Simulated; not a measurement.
# What LDA and HSE06 cost for Si16N15O9

The system is a supercell of composition Si16N15O9. A run at the HSE06 level (40 atoms, 1×1×1 shifted k mesh) needed 47 s, on 8 threads of an Intel Xeon Platinum 8488C (Sapphire Rapids), building on an earlier run.

Cell: 40 atoms, edges of 7.355, 10.161 and 10.489 Å, angles of 41.7°, 66.8° and 71.5°, 11.97 Å³ per atom. Single points with forces, run with an electronic-structure code. Settings: a 1×1×1 shifted k mesh; spin-polarised; total moment held. Each one ran with 8 threads of an Intel Xeon Platinum 8488C (Sapphire Rapids).
- LDA (plane waves to 420 eV with PAW (an earlier set)): 4.1 s; gap 0.96 eV, largest force 0.272 eV/Å, net moment 1.00 μB
- PBEsol (plane waves to 550 eV with PAW (an earlier set)): 5.6 s; gap 1.31 eV, largest force 0.018 eV/Å, net moment 1.00 μB
- HSE06 (plane waves to 420 eV with PAW (an earlier set); started from an earlier run; also populations, field gradients and analysis of states): 47 s; gap 2.80 eV, largest force 0.386 eV/Å, net moment 1.00 μB

No ratio to LDA is drawn for HSE06, since the runs differ in settings. The gap is 1.84 eV wider with HSE06 than with LDA.

The HSE06 run was launched with `dft run input.yaml --threads 8 --pin off --max-ram 18841MiB --backend cpu --events-out ev --progress --plain --runs-dir out`.

Each time is the wall time of a single run on a shared host, where other jobs can slow it. The program was a development build of December 2026, and later builds may differ in speed. With spin, its times can include a search for a lower state. Gaps lie between the cell's highest filled and lowest empty level on the k mesh. The 1×1×1 mesh is coarse, and a denser one would cost more. The results hold for the settings shown, and need not be converged.
